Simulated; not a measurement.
# How long does HSE06 take for Ge3SiO8?

The system is a crystal of composition Ge3SiO8. A run at the HSE06 level (12 atoms, 4×4×4 k mesh) finished in 69 s, on one NVIDIA H100 GPU and 2 threads of an AMD EPYC 7R13 (Zen 3). Every run below took under five minutes.

Cell: 12 atoms, space group P2, edges of 4.698, 4.251 and 5.255 Å, angles of 90°, 90° and 90.6°, 8.74 Å³ per atom. Single points with forces, stress and bands on a path, run with an electronic-structure code. Settings: no spin polarisation. Hardware for each run: one NVIDIA H100 GPU and 2 threads of an AMD EPYC 7R13 (Zen 3).

| Method | Basis | k mesh | Gap (eV) | Pressure (GPa) | Largest force (eV/Å) | Wall time | Notes |
| --- | --- | --- | --- | --- | --- | --- | --- |
| PBE | PAW, 420 eV | 6×6×6 | 2.78 | 10.9 | 0.195 | 4.5 s |  |
| r²SCAN | PAW, 500 eV | 6×6×6 | 3.51 | 0.0 | 0.002 | 5.8 s | also fields on a grid |
| HSE06 | PAW, 420 eV | 4×4×4 | 4.69 | −1.6 | 0.078 | 69 s | also fields on a grid |
| PBE0 | PAW, 420 eV | 4×4×4 | 5.42 | −1.6 | 0.077 | 72 s |  |

No ratio to PBE is drawn for r²SCAN, HSE06 or PBE0, since the runs differ in settings.

Starting cell: 12 atoms, space group P2, edges of 4.758, 4.309 and 5.329 Å, angles of 90°, 90° and 90.7°, 9.11 Å³ per atom. Relaxation of cell and atoms, computed with an electronic-structure code. Settings: plane waves to 500 eV with PAW; a 6×6×4 k mesh; no spin polarisation. r²SCAN took 36 s on one NVIDIA H100 GPU and 2 threads of an AMD EPYC 7R13 (Zen 3). Result: relaxed volume 8.74 Å³/atom, gap 3.51 eV.

Times are wall-clock times, each measured once on a host shared with other jobs, which makes it rough. Other jobs may have used the GPU too. The times of the program are those of a development build of December 2026. Gaps are read on the k mesh, which can miss the band edges. The results hold for the settings shown, and need not be converged.
